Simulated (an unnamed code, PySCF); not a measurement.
# Timings for CH2F2S: CCSD(T) and more

CH2F2S (SMILES FC(F)S) has 6 atoms, and is taken here as neutral and with spin multiplicity 1. A run at the CCSD(T)/def2-TZVPP level (163 basis functions) finished in 53 s in the unnamed code, on 1 thread of an Arm Neoverse V2.

Neighbour distances: C–S 1.85 Å, C–F 1.36 to 1.37 Å, S–H 1.36 Å, C–H 1.11 Å. Single points, run with the unnamed code. Hardware for each run: 1 thread of an Arm Neoverse V2.
- PBE0 (def2-TZVPD, 181 functions; also forces): 5.1 s; energy −636.92101 hartree, HOMO–LUMO gap 7.34 eV, dipole 2.04 D
- CCSD(T) (def2-TZVPP, 163 functions; 8 frozen orbitals): 53 s; energy −636.43867 hartree, correlation energy −0.89685 hartree

No cost ratio is given, since the runs differ in settings.

Another geometry was used too. Neighbour distances: C–S 1.82 Å, C–F 1.34 Å, S–H 1.33 Å, C–H 1.10 Å. NMR calculations, computed with PySCF 2.14.0 (with in-house routines). Settings: pcSseg-1 (85 functions); density fitting. Each one ran with 1 thread of an Intel Xeon at 2.5 GHz.
- B97-D (continuum solvent, water): mean C shielding 50.2 ppm, mean H shielding 26.18 ppm, HOMO–LUMO gap 6.00 eV
- PBE0 (also field gradients): mean C shielding 58.6 ppm, mean H shielding 26.54 ppm, HOMO–LUMO gap 8.08 eV

Another geometry was used too. Neighbour distances: C–S 1.84 Å, C–F 1.33 to 1.34 Å, S–H 1.33 Å, C–H 1.10 Å. Single point, run with the unnamed code. Settings: def2-SVP (70 functions); no search from other starts. r²SCAN-D4 took 1.7 s on 1 thread of an Arm Neoverse V2. Result: energy −636.72885 hartree.

The CCSD(T)/def2-TZVPP run was launched with `dft run input.yaml --threads 1 --pin off --max-ram 2610MiB --events-out events.jsonl --progress --plain --runs-dir runs`.

Times are wall-clock times, each measured once on a host shared with other jobs, which makes it rough. The times of the unnamed code are those of a development build of December 2026. Unless noted, its times include a search for a lower state from other starts. The results hold for the settings shown, and need not be converged.
